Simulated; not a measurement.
# B5As2: results and run times by method

The system is a crystal of composition B5As2. A run at the r²SCAN level (14 atoms, 6×6×6 k mesh) needed 83 s, on 1 thread of an Arm Neoverse V2.

Starting cell: 14 atoms, space group Fmmm, edges of 10.358, 8.939 and 6.220 Å, angles of 84.2°, 59.2° and 36.7°, 16.83 Å³ per atom. Relaxation of cell and atoms, computed with an electronic-structure code. Settings: plane waves to 420 eV with PAW; an 8×8×8 k mesh; no spin polarisation. PBE took 14 min on 1 thread of an Arm Neoverse V2. Result: relaxed volume 18.61 Å³/atom, gap 0.81 eV.

Another cell: 14 atoms, space group Fmmm, edges of 10.715, 8.943 and 6.792 Å, angles of 84.7°, 56.2° and 39.1°, 18.61 Å³ per atom. Single point with forces and stress, computed with an electronic-structure code. Settings: plane waves to 500 eV with PAW; a 6×6×6 k mesh; no spin polarisation. r²SCAN took 83 s on 1 thread of an Arm Neoverse V2. Result: gap 0.96 eV, pressure −1.3 GPa, largest force 0.352 eV/Å.

The r²SCAN run was launched with `dft run input.yaml --threads 1 --pin off --max-ram 2560MiB --backend cpu --events-out ev --progress --plain --runs-dir out`.

Times are wall-clock times, each measured once on a shared host, where other jobs can slow it. The times of the program are those of a development build of December 2026. Gaps are read on the k mesh, which can miss the band edges. Results belong to these settings; their convergence is not shown here.
